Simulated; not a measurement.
# ThSi: results and run times by method

The system is a crystal of composition ThSi. A run at the r²SCAN level (8 atoms, 4×8×6 k mesh) needed 26 s, on 4 threads of an Arm Neoverse V1. Every run below took under a minute.

Cell: 8 atoms, space group Pnma, edges of 7.924, 4.157 and 5.900 Å, angles of 90°, 24.29 Å³ per atom. Single points with forces, stress and populations, run with an electronic-structure code. Settings: a 4×8×6 k mesh; no spin polarisation. Hardware for each run: 4 threads of an Arm Neoverse V1.

| Method | Basis | Gap (eV) | Pressure (GPa) | Largest force (eV/Å) | Wall time | Notes |
| --- | --- | --- | --- | --- | --- | --- |
| LDA | PAW, 420 eV | none | −4.6 | 0.033 | 12 s |  |
| PBEsol | PAW, 420 eV | none | −3.0 | 0.018 | 12 s |  |
| r²SCAN | PAW, 500 eV | none | 0.5 | 0.019 | 26 s | also fields on a grid |

No ratio to LDA is drawn for r²SCAN, since the runs differ in settings.

Starting cell: 8 atoms, space group Pnma, edges of 7.983, 4.159 and 5.942 Å, angles of 90°, 24.66 Å³ per atom. Relaxation at fixed volume, computed with an electronic-structure code. Settings: plane waves to 500 eV with PAW; a 4×6×4 k mesh; no spin polarisation. r²SCAN-D3(BJ)-ATM took 33 s on 8 threads of an Arm Neoverse V1. Result: no gap.

The r²SCAN run was launched with `dft run input.yaml --threads 4 --pin off --max-ram 8192MiB --backend cpu --events-out ev --progress --plain --runs-dir out`.

Each time is the wall time of a single run on a shared host, where other jobs can slow it. The times of the program are those of a development build of December 2026. The results hold for the settings shown, and need not be converged.
